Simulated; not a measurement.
# How long does CCSD(T) take for C2H6O3SSi?

C2H6O3SSi (SMILES O=C(O)CS[SiH2]O) has 13 atoms, and is taken here as neutral and with spin multiplicity 1. A run at the CCSD(T)/def2-SVP level (136 basis functions) finished in 17 s, on 4 threads of an Arm Neoverse V2. Every run below took under a minute.

Neighbour distances include: Si–S 2.18 Å, C–S 1.84 Å, Si–O 1.65 Å, C–O 1.22 to 1.33 Å. Single points, computed with an electronic-structure code. Hardware for each run: 4 threads of an Arm Neoverse V2.
- MP2 (def2-TZVPP, 323 functions; 15 frozen orbitals): 6.3 s; energy −991.86144 hartree, correlation energy −1.33080 hartree
- CCSD(T) (def2-SVP, 136 functions; 15 frozen orbitals): 17 s; energy −991.04679 hartree, correlation energy −1.13123 hartree

No cost ratio is given, since the runs differ in settings.

Another geometry was used too. Neighbour distances include: Si–S 2.18 Å, C–S 1.82 Å, Si–O 1.62 Å, C–O 1.21 to 1.33 Å. Single point, run with an electronic-structure code. Settings: def2-SVP (136 functions); no search from other starts. r²SCAN-D4 took 1.5 s on 4 threads of an Arm Neoverse V2. Result: energy −992.60144 hartree.

The CCSD(T)/def2-SVP run was launched with `dft run input.yaml --threads 4 --pin off --max-ram 7830MiB --events-out events.jsonl --progress --plain --runs-dir runs`.

Times are wall-clock times, each measured once on a shared host, where other jobs can slow it. The times of the program are those of a development build of December 2026. Unless noted, its times include a search for a lower state from other starts. Results belong to these settings; their convergence is not shown here.
